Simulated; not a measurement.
# The cost of calculations on C5H5BF3N

C5H5BF3N (SMILES NC1=CBC=C1C(F)(F)F) has 15 atoms, and is taken here as neutral and with spin multiplicity 1. A run at the r²SCAN-D4/def2-SVP level (165 basis functions) needed 11 s, on 2 threads of an AMD EPYC (Zen 3). Every run below took under a minute.

Neighbour distances include: C–F 1.34 to 1.36 Å, C–N 1.34 Å, C–C 1.33 to 1.50 Å, B–C 1.51 to 1.61 Å. Single points, run with an electronic-structure code. Hardware for each run: 2 threads of an AMD EPYC (Zen 3).

| Method | Basis | Energy (hartree) | HOMO–LUMO gap (eV) | Wall time | Notes |
| --- | --- | --- | --- | --- | --- |
| r²SCAN-D4 | def2-SVP (165 functions) | −571.93531 | 1.94 | 11 s | no search from other starts |
| HF | STO-3G (55 functions) | −562.10827 | – | 1.5 s |  |

No cost ratio is given, since the runs differ in settings.

The r²SCAN-D4/def2-SVP run was launched with `dft run input.yaml --threads 2 --pin off --max-ram 5220MiB --events-out events.jsonl --progress --plain --runs-dir runs`.

Each time is the wall time of a single run on a host shared with other jobs, which makes it rough. The times of the program are those of a development build of December 2026. Unless noted, its times include a search for a lower state from other starts. The results hold for the settings shown, and need not be converged.
